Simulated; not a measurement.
# CH5BOS: results and run times by method

CH5BOS (SMILES CBSO) has 9 atoms, and is taken here as neutral and with spin multiplicity 1. A geometry optimisation at the PBE0/6-31G* level (74 basis functions) finished in 2.8 min, on 1 thread of an Intel Xeon at 2.5 GHz (Skylake/Cascade Lake). Every run below took under five minutes.

Neighbour distances at the start include: S–O 1.69 Å, B–S 1.75 Å, B–C 1.57 Å, O–H 0.96 Å. Geometry optimisation, computed with an electronic-structure code. Settings: 6-31G* (74 functions). PBE0 took 2.8 min on 1 thread of an Intel Xeon at 2.5 GHz (Skylake/Cascade Lake). Result: energy −539.04946 hartree, dipole 1.80 D.

Neighbour distances at the start include: S–O 1.72 Å, B–S 1.77 Å, B–C 1.56 Å, O–H 0.98 Å. Geometry optimisation, computed with an electronic-structure code. Settings: def2-SVP (85 functions). PBE-D4 took 18 s on 1 thread of an Arm Neoverse V2. Result: energy −538.80152 hartree, dipole 1.58 D.

The PBE0/6-31G* run was launched with `dft run input.yaml --threads 1 --pin off --max-ram 2048MiB --backend cpu --events-out ev --progress --plain --runs-dir out`.

Times are wall-clock times, each measured once on a host shared with other jobs, which makes it rough. The times of the program are those of a development build of December 2026. Unless noted, its times include a search for a lower state from other starts. The results hold for the settings shown, and need not be converged.
